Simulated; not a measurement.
How long does PBE0 take for GeH5O4Cl?

GeH5O4Cl has 11 atoms, and is taken here as neutral and with spin multiplicity 1. A geometry optimisation at the PBE0-D4/def2-SVP level (131 basis functions) finished in 37 s, on 4 threads of an Intel Xeon Platinum 8488C (Sapphire Rapids). Every run below took under a minute.

Neighbour distances at the start: Ge–O 1.75 to 1.77 Å, Cl–H 1.33 Å, O–H 0.96 to 0.97 Å. No bond of normal length joins GeH4O4 and HCl, which come within 2.20 Å. Geometry optimisation, run with an electronic-structure code. Settings: def2-SVP (131 functions). PBE0-D4 took 37 s on 4 threads of an Intel Xeon Platinum 8488C (Sapphire Rapids). Result: energy −2839.85901 hartree, dipole 2.64 D.

Neighbour distances at the start: Ge–O 1.78 to 1.79 Å, Cl–H 1.34 Å, O–H 0.98 Å. No bond of normal length joins GeH4O4 and HCl, which come within 2.20 Å. Geometry optimisation, computed with an electronic-structure code. Settings: def2-SVP (131 functions). PBE took 18 s on 4 threads of an Arm Neoverse V2. Result: energy −2839.76035 hartree, dipole 2.30 D.

The PBE0-D4 run was launched with:
    dft run input.yaml --threads 4 --pin off --max-ram 5120MiB --backend cpu --events-out ev --progress --plain --runs-dir out

Each time is the wall time of a single run on a shared host, where other jobs can slow it. The program was a development build of December 2026, and later builds may differ in speed. Unless noted, its times include a search for a lower state from other starts. Results belong to these settings; their convergence is not shown here.
